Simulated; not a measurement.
# What PBE and CCSD(T) cost for CH2OS2

CH2OS2 has 6 atoms, and is taken here as neutral and with spin multiplicity 1. A run at the CCSD(T)/def2-TZVPP level (174 basis functions) needed 12 s, on 2 threads of an AMD EPYC 9R45 (Zen 5). Every run below took under a minute.

Neighbour distances: S–S 2.52 Å, S–O 1.70 Å, C–S 1.81 Å, C–H 1.09 Å. Single points, run with an electronic-structure code. Settings: def2-TZVPP (174 functions). Each one ran with 2 threads of an AMD EPYC 9R45 (Zen 5).
- PBE-D4: 0.75 s; energy −910.44599 hartree
- r²SCAN-D4: 1.2 s; energy −910.78642 hartree
- B3LYP-D4: 1.0 s; energy −910.94253 hartree
- PBE0-D4: 0.95 s; energy −910.50425 hartree, HOMO–LUMO gap 3.75 eV
- ωB97M-V: 2.7 s; energy −910.82788 hartree
- CCSD(T) (12 frozen orbitals): 12 s; energy −909.74246 hartree, correlation energy −0.81242 hartree

At the same numerical settings on the same kind of machine, ωB97M-V took about 2.2 times as long as r²SCAN-D4, and CCSD(T) about 10 times. No ratio to r²SCAN-D4 is drawn for PBE0-D4, because of a very short run.

The CCSD(T) run was launched with `dft run in.yaml --threads 2 --pin off --events-out ev --progress --plain --max-ram 4352MiB`.

Times are wall-clock times, each measured once on a shared host, where other jobs can slow it. The program was a development build of December 2026, and later builds may differ in speed. Unless noted, its times include a search for a lower state from other starts. The results hold for the settings shown, and need not be converged.
